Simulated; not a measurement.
# CH2BrSi: results and run times by method

CH2BrSi has 5 atoms, and is taken here with a charge of +1 and with spin multiplicity 1. A run at the r²SCAN-D4/def2-SVP level (74 basis functions) needed 0.76 s, on 2 threads of an Intel Xeon Platinum 8488C (Sapphire Rapids).

Neighbour distances: C–Br 1.85 Å, Si–C 1.79 Å, C–H 1.29 Å. No bond of normal length joins CHBrSi and H, which come within 0.94 Å. Single points, computed with an electronic-structure code. Each one ran with 2 threads of an Intel Xeon Platinum 8488C (Sapphire Rapids).

| Method | Basis | Energy (hartree) | Wall time | Notes |
| --- | --- | --- | --- | --- |
| r²SCAN-D4 | def2-SVP (74 functions) | −2901.95239 | 0.76 s | no search from other starts |
| HF | STO-3G (34 functions) | −2868.35715 | 0.18 s |  |

No ratio is drawn from the two times, since the runs differ in settings.

The r²SCAN-D4/def2-SVP run was launched with `dft run input.yaml --threads 2 --pin off --max-ram 4350MiB --events-out events.jsonl --progress --plain --runs-dir runs`.

Each time is the wall time of a single run on a host shared with other jobs, which makes it rough. The program was a development build of December 2026, and later builds may differ in speed. Unless noted, its times include a search for a lower state from other starts. Results belong to these settings; their convergence is not shown here.
